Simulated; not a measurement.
# What PBE and HSE06 cost for Hf31ZnO63

The system is a supercell of composition Hf31ZnO63 with a charge of −1 per cell. A run at the HSE06 level (95 atoms, 1×1×1 k mesh) took 91 s, on one NVIDIA H100 GPU and 4 threads of an AMD EPYC 7R13 (Zen 3), building on an earlier run.

Cell: 95 atoms, edges of 10.589, 11.438 and 10.203 Å, angles of 90°, 90° and 62.4°, 11.53 Å³ per atom. Single points with forces, run with an electronic-structure code. Settings: a 1×1×1 k mesh; spin-polarised; total moment held. Hardware for each run: one NVIDIA H100 GPU and 4 threads of an AMD EPYC 7R13 (Zen 3).

| Method | Basis | Gap (eV) | Largest force (eV/Å) | Net moment (μB) | Wall time | Notes |
| --- | --- | --- | --- | --- | --- | --- |
| PBE | PAW (an earlier set), 420 eV | 0.88 | 0.021 | 1.00 | 5.0 s | started from an earlier run |
| r²SCAN | PAW (an earlier set), 500 eV | 1.21 | 0.158 | 1.00 | 10 s |  |
| HSE06 | PAW (an earlier set), 420 eV | 1.78 | 0.217 | 1.00 | 91 s | started from an earlier run; also populations, field gradients and analysis of states |

No ratio to PBE is drawn for r²SCAN or HSE06, since the runs differ in settings. From PBE to HSE06 the gap goes from 0.88 to 1.78 eV.

Each time is the wall time of a single run on a shared host, where other jobs can slow it. Other jobs may have used the GPU too. The times of the program are those of a development build of December 2026. With spin, its times can include a search for a lower state. Gaps lie between the cell's highest filled and lowest empty level on the k mesh. The results hold for the settings shown, and need not be converged.
